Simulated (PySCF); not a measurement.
# The cost of calculations on C2H6Cl3Si

C2H6Cl3Si (SMILES CC[SiH-](Cl)(Cl)Cl) has 12 atoms, and is taken here with a charge of −1 and with spin multiplicity 1. An NMR calculation at the PBE0/pcSseg-1 level (160 basis functions) needed 12 s in PySCF, on 1 thread of an Arm Neoverse V2. Every run below took under a minute.

Neighbour distances include: Si–Cl 2.12 to 2.34 Å, Si–C 1.89 Å, C–C 1.53 Å, Si–H 1.48 Å. NMR calculation, computed with PySCF 2.14.0 (with in-house routines). Settings: pcSseg-1 (160 functions); density fitting. PBE0 took 12 s on 1 thread of an Arm Neoverse V2. Result: mean C shielding 162.2 ppm, mean H shielding 29.29 ppm, HOMO–LUMO gap 7.77 eV.

The geometry is the same as above. Single point, computed with PySCF 2.14.0 (with in-house routines). Settings: ma-def2-SVP (154 functions); density fitting. ωB97X-D3(BJ) took 5.9 s on 1 thread of an Arm Neoverse V2. Result: energy −1749.68065 hartree, HOMO–LUMO gap 10.36 eV.

Times are wall-clock times, each measured once on a shared host, where other jobs can slow it. Results belong to these settings; their convergence is not shown here.
